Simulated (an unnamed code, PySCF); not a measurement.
# What LDA and CCSD(T) cost for C4H6O2S

C4H6O2S (SMILES O=S1(=O)CC=CC1) has 13 atoms, and is taken here as neutral and with spin multiplicity 1. A run at the CCSD(T)/def2-TZVPP level (312 basis functions) needed 11 s in the unnamed code, on one NVIDIA H100 GPU and 2 threads of an AMD EPYC 7R13 (Zen 3).

Neighbour distances: S–O 1.44 Å, C–S 1.80 Å, C–C 1.33 to 1.49 Å, C–H 1.08 to 1.09 Å. Single points, run with the unnamed code. Each run used one NVIDIA H100 GPU and 2 threads of an AMD EPYC 7R13 (Zen 3).

| Method | Basis | Energy (hartree) | Correlation energy (hartree) | HOMO–LUMO gap (eV) | Dipole (D) | Wall time | Notes |
| --- | --- | --- | --- | --- | --- | --- | --- |
| LDA | def2-TZVPP (312 functions) | −700.91780 | – | 5.38 | – | 9.5 s |  |
| BLYP-D4 | def2-TZVPP (312 functions) | −704.70530 | – | 5.44 | – | 4.2 s |  |
| B97M-V | def2-TZVPP (312 functions) | −704.64074 | – | 5.98 | – | 4.4 s |  |
| r²SCAN-D4 | def2-TZVPP (312 functions) | −704.59678 | – | 5.88 | 4.46 | 6.0 s | also forces |
| BHLYP-D4 | def2-TZVPP (312 functions) | −704.60959 | – | 9.79 | – | 4.7 s |  |
| HSE06-D4 | def2-TZVPP (312 functions) | −704.28394 | – | 6.86 | – | 7.0 s |  |
| PBE0-D4 | def2-TZVPP (312 functions) | −704.30748 | – | 7.65 | – | 4.7 s |  |
| PBE-QIDH | def2-TZVPP (312 functions) | −704.16605 | – | – | – | 6.5 s | 11 frozen orbitals |
| MP2 | def2-QZVPP (592 functions) | −703.73893 | −1.40590 | – | – | 6.0 s | 11 frozen orbitals |
| RPA@PBE | def2-TZVPP (312 functions) | −704.27341 | −2.05770 | – | – | 8.6 s | 11 frozen orbitals |
| CCSD(T) | def2-TZVPP (312 functions) | −703.70307 | −1.39760 | – | – | 11 s | 11 frozen orbitals |

No ratio to LDA/def2-TZVPP is drawn for the higher levels, because of different settings or a GPU on a shared host. A busy host probably lengthened several of these runs.

Another geometry was used too. Neighbour distances: S–O 1.44 Å, C–S 1.83 Å, C–C 1.32 to 1.48 Å, C–H 1.08 to 1.09 Å. Single points, run with PySCF 2.14.0. Settings: 6-31G* (114 functions). Each one ran with 1 thread of an Intel Xeon at 2.7 GHz.

| Method | Energy (hartree) | HOMO–LUMO gap (eV) | Dipole (D) | Notes |
| --- | --- | --- | --- | --- |
| r²SCAN | −704.37878 | 6.06 | 4.77 |  |
| PBE0 | −704.08879 | 7.93 | 4.90 |  |
| B2PLYP | −704.10560 | – | – | 11 frozen orbitals |

The CCSD(T)/def2-TZVPP run was launched with `dft run in.yaml --threads 2 --pin off --events-out ev --progress --plain --max-ram 32768MiB --backend cuda --devices 0, --max-vram 18GiB`.

Times are wall-clock times, each measured once on a host shared with other jobs, which makes it rough. Other jobs may have used the GPU too. The times of the unnamed code are those of a development build of December 2026. Unless noted, its times include a search for a lower state from other starts. The results hold for the settings shown, and need not be converged.
